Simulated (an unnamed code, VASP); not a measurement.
# What r²SCAN cost for TbSe

The system is a crystal of composition TbSe. A run at the r²SCAN+U level (4 atoms, 6×6×5 k mesh) needed 18 s in the unnamed code, on 4 threads of an Intel Xeon 6975P-C (Granite Rapids).

Cell: 4 atoms, space group P-6m2, edges of 3.866, 7.731 and 3.773 Å, angles of 90°, 90° and 120°, 24.41 Å³ per atom. Single point with forces, stress and populations, run with the unnamed code. Settings: plane waves to 500 eV with PAW; a 6×6×5 k mesh; spin-polarised. r²SCAN+U (U = 2 eV on Tb) took 18 s on 4 threads of an Intel Xeon 6975P-C (Granite Rapids). Result: no gap, pressure 1.5 GPa.

Another cell: 4 atoms, space group P-6m2, edges of 3.866, 6.696 and 3.773 Å, angles of 90°, 24.41 Å³ per atom. Single point with forces, stress and populations, computed with VASP 6.6.1. Settings: plane waves to 520 eV with PAW (Se, Tb); a 5×3×5 k mesh; spin-polarised; PBE+U (U = 7 eV on Tb). Result: no gap, pressure 2.2 GPa, largest force 0.042 eV/Å.

The r²SCAN+U run was launched with `dft run input.yaml --threads 4 --pin off --max-ram 6144MiB --backend cpu --events-out ev --progress --plain --runs-dir out`.

Times are wall-clock times, each measured once on a host shared with other jobs, which makes it rough. The unnamed code was a development build of December 2026, and later builds may differ in speed. Some runs may not have reached the lowest state. The results hold for the settings shown, and need not be converged.
